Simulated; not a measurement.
# What LDA and CCSD(T) cost for C2H8N2Sn

C2H8N2Sn (SMILES C[N](C)[Sn][NH2]) has 13 atoms, and is taken here as neutral and with spin multiplicity 1. A run at the CCSD(T)/def2-TZVPP level (286 basis functions) took 5.4 min, on 4 threads of an Intel Xeon Platinum 8259CL (Cascade Lake). Every run below took under ten minutes.

Neighbour distances: Sn–N 2.02 to 2.03 Å, C–N 1.44 Å, N–H 1.01 Å, C–H 1.09 to 1.10 Å. Single points, run with an electronic-structure code. Settings: core potential. Each one ran with 4 threads of an Intel Xeon Platinum 8259CL (Cascade Lake).

| Method | Basis | Energy (hartree) | Correlation energy (hartree) | HOMO–LUMO gap (eV) | Dipole (D) | Wall time | Notes |
| --- | --- | --- | --- | --- | --- | --- | --- |
| LDA | def2-TZVPP (286 functions) | −402.93514 | – | 2.88 | – | 2.1 s |  |
| revPBE-D4 | def2-TZVPP (286 functions) | −404.94929 | – | 2.94 | – | 2.8 s |  |
| B97M-V | def2-TZVPP (286 functions) | −404.90800 | – | 3.23 | – | 10 s |  |
| r²SCAN-D4 | def2-TZVPP (286 functions) | −404.89884 | – | 3.22 | 0.62 | 6.0 s | also forces |
| CAM-B3LYP-D4 | def2-TZVPP (286 functions) | −404.82565 | – | 6.92 | – | 5.5 s |  |
| HSE06-D4 | def2-TZVPP (286 functions) | −404.70105 | – | 3.98 | – | 4.7 s |  |
| PBE0-D4 | def2-TZVPP (286 functions) | −404.71395 | – | 4.74 | – | 4.2 s |  |
| B2PLYP | def2-TZVPP (286 functions) | −404.55770 | – | – | – | 9.0 s | 8 frozen orbitals |
| MP2 | def2-QZVPP (550 functions) | −404.10542 | −1.36729 | – | – | 35 s | 8 frozen orbitals |
| RPA@PBE | def2-TZVPP (286 functions) | −404.37877 | −1.71711 | – | – | 11 s | 8 frozen orbitals |
| CCSD(T) | def2-TZVPP (286 functions) | −403.89676 | −1.17027 | – | – | 5.4 min | 8 frozen orbitals |

On like hardware and at like settings, B2PLYP/def2-TZVPP took about 4.3 times as long as LDA/def2-TZVPP, RPA@PBE/def2-TZVPP about 5.2 times and CCSD(T)/def2-TZVPP about 150 times. No ratio to LDA/def2-TZVPP is drawn for r²SCAN-D4/def2-TZVPP or MP2/def2-QZVPP, since the runs differ in settings.

The CCSD(T)/def2-TZVPP run was launched with `dft run in.yaml --threads 4 --pin off --events-out ev --progress --plain --max-ram 11315MiB`.

Times are wall-clock times, each measured once on a shared host, where other jobs can slow it. The program was a development build of December 2026, and later builds may differ in speed. Unless noted, its times include a search for a lower state from other starts. Results belong to these settings; their convergence is not shown here.
